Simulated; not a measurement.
B2H2Br2Cl2: results and run times by method

B2H2Br2Cl2 (SMILES Cl[BH-]1[Br+][BH-](Cl)[Br+]1) has 8 atoms, and is taken here as neutral and with spin multiplicity 3, which need not be its ground state. A run at the PBE0/def2-SVPD level (192 basis functions) finished in 77 s, on 2 threads of an Arm Neoverse V1.

Neighbour distances: B–Br 2.12 Å, B–Cl 1.77 Å, B–H 1.20 Å. Single point, run with an electronic-structure code. Settings: def2-SVPD (192 functions); unrestricted. PBE0 took 77 s on 2 threads of an Arm Neoverse V1. Result: energy −6117.64693 hartree.

Another geometry was used too. Neighbour distances: B–Br 2.13 to 2.15 Å, B–Cl 1.73 to 1.75 Å, B–H 1.17 Å. Single point, run with an electronic-structure code. Settings: def2-SVP (138 functions); unrestricted; no search from other starts. r²SCAN-D4 took 11 s on 2 threads of an Arm Neoverse V1. Result: energy −6118.49042 hartree.

The PBE0/def2-SVPD run was launched with:
    dft run input.yaml --threads 2 --pin off --max-ram 6090MiB --events-out events.jsonl --progress --plain --runs-dir runs

Each time is the wall time of a single run on a shared host, where other jobs can slow it. The program was a development build of December 2026, and later builds may differ in speed. Unless noted, its times include a search for a lower state from other starts. The results hold for the settings shown, and need not be converged.
